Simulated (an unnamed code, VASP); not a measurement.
# CeScSi: LDA and r²SCAN

The system is a crystal of composition CeScSi. A relaxation of the atoms at the r²SCAN level (6 atoms, 6×6×6 k mesh) took 2.2 min in the unnamed code, on 2 threads of an Arm Neoverse V1, building on an earlier run.

Starting cell: 6 atoms, space group I4/mmm, edges of 4.289, 4.289 and 8.443 Å, angles of 75.3°, 75.3° and 90°, 24.16 Å³ per atom. Relaxation of the atoms, computed with the unnamed code. Further output: DOS, Bader charges, populations and fields on a grid. Settings: plane waves to 500 eV with PAW; a 6×6×6 k mesh; no spin polarisation; started from an earlier run. r²SCAN took 2.2 min on 2 threads of an Arm Neoverse V1. Result: no gap.

The cell is the same as at the start above. Single point with forces, stress and populations, run with VASP 6.6.1. Settings: plane waves to 500 eV with PAW (Ce, Sc_sv, Si); a 4×4×4 k mesh; noncollinear spin; LDA+SOC. Result: pressure −5.6 GPa, largest force 0.224 eV/Å.

A busy host probably lengthened the run of LDA+SOC.

The r²SCAN run was launched with `dft run input.yaml --threads 2 --pin off --max-ram 3584MiB --backend cpu --events-out ev --progress --plain --runs-dir out`.

Each time is the wall time of a single run on a host shared with other jobs, which makes it rough. The unnamed code was a development build of December 2026, and later builds may differ in speed. Some runs may not have reached the lowest state. The results hold for the settings shown, and need not be converged.
